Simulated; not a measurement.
# How long does PBE0 take for C38H24F6O12S6?

C38H24F6O12S6 has 86 atoms, and is taken here with a charge of +1 and with spin multiplicity 2. A run at the PBE0-D4/def2-SVP level (1012 basis functions) needed 15 s, on one NVIDIA H100 GPU and 11 threads of an AMD EPYC 7R13 (Zen 3). Every run below took under a minute.

Neighbour distances include: C–S 1.74 to 1.76 Å, C–F 1.36 Å, C–O 1.36 to 1.43 Å, C–C 1.39 to 1.52 Å. Single points, run with an electronic-structure code. Settings: def2-SVP (1012 functions); unrestricted; no search from other starts; density fitting. Hardware for each run: one NVIDIA H100 GPU and 11 threads of an AMD EPYC 7R13 (Zen 3).

| Method | Energy (hartree) | Wall time | Notes |
| --- | --- | --- | --- |
| BLYP-D4 | −5349.65448 | 10 s | started from an earlier run |
| PBE-D4 | −5346.07107 | 7.0 s | started from an earlier run |
| PBE0-D4 | −5346.27878 | 15 s |  |

No ratio to PBE-D4 is drawn for PBE0-D4, since the runs differ in settings.

The PBE0-D4 run was launched with `dft run in.yaml --threads 11 --pin off --events-out ev --progress --plain --max-ram 166912MiB --backend cuda --devices 0, --max-vram 75GiB`.

Each time is the wall time of a single run on a host shared with other jobs, which makes it rough. The times of the program are those of a development build of December 2026. The results hold for the settings shown, and need not be converged.
